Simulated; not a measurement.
# Timings for C4H12Cl2NiSe2: PBE, CCSD(T) and more

C4H12Cl2NiSe2 has 21 atoms, and is taken here as neutral and with spin multiplicity 1. A run at the CCSD(T)/def2-SVP level (247 basis functions) finished in 12 s, on one NVIDIA H100 GPU and 2 threads of an AMD EPYC 7R13 (Zen 3), building on an earlier run. Every run below took under a minute.

Neighbour distances: Ni–Se 2.32 Å, Ni–Cl 2.19 Å, C–Se 1.96 Å, C–H 1.11 Å. Single points, computed with an electronic-structure code. Settings: no search from other starts. Hardware for each run: one NVIDIA H100 GPU and 2 threads of an AMD EPYC 7R13 (Zen 3).

| Method | Basis | Energy (hartree) | Correlation energy (hartree) | HOMO–LUMO gap (eV) | Dipole (D) | Wall time | Notes |
| --- | --- | --- | --- | --- | --- | --- | --- |
| PBE-D4 | def2-SVP (247 functions) | −7388.87165 | – | 1.40 | – | 2.1 s | started from an earlier run |
| r²SCAN-D4 | def2-TZVP (411 functions) | −7391.52564 | – | 1.89 | 7.37 | 3.7 s | density fitting; started from an earlier run; also forces |
| HF | STO-3G (104 functions) | −7302.89111 | – | 6.92 | – | 1.4 s |  |
| PBE0-D4 | def2-SVP (247 functions) | −7389.10882 | – | 4.56 | – | 2.6 s | started from an earlier run |
| B2PLYP | def2-TZVP (411 functions) | −7390.28630 | – | – | – | 3.0 s | 37 frozen orbitals; density fitting; started from an earlier run |
| MP2 | def2-TZVP (411 functions) | −7386.37837 | −2.28711 | – | – | 4.1 s | 37 frozen orbitals; started from an earlier run |
| RPA@PBE | def2-TZVP (411 functions) | −7387.44121 | −3.60112 | – | – | 5.5 s | 37 frozen orbitals; started from an earlier run |
| CCSD(T) | def2-SVP (247 functions) | −7384.71397 | −1.90621 | – | – | 12 s | 37 frozen orbitals; started from an earlier run |

No ratio to PBE-D4/def2-SVP is drawn for the higher levels, because of different settings or a start from an earlier run.

The CCSD(T)/def2-SVP run was launched with `dft run in.yaml --threads 2 --pin off --events-out ev --progress --plain --max-ram 22528MiB --backend cuda --devices 0, --max-vram 18GiB`.

Times are wall-clock times, each measured once on a shared host, where other jobs can slow it. Other jobs may have used the GPU too. The program was a development build of December 2026, and later builds may differ in speed. Results belong to these settings; their convergence is not shown here.
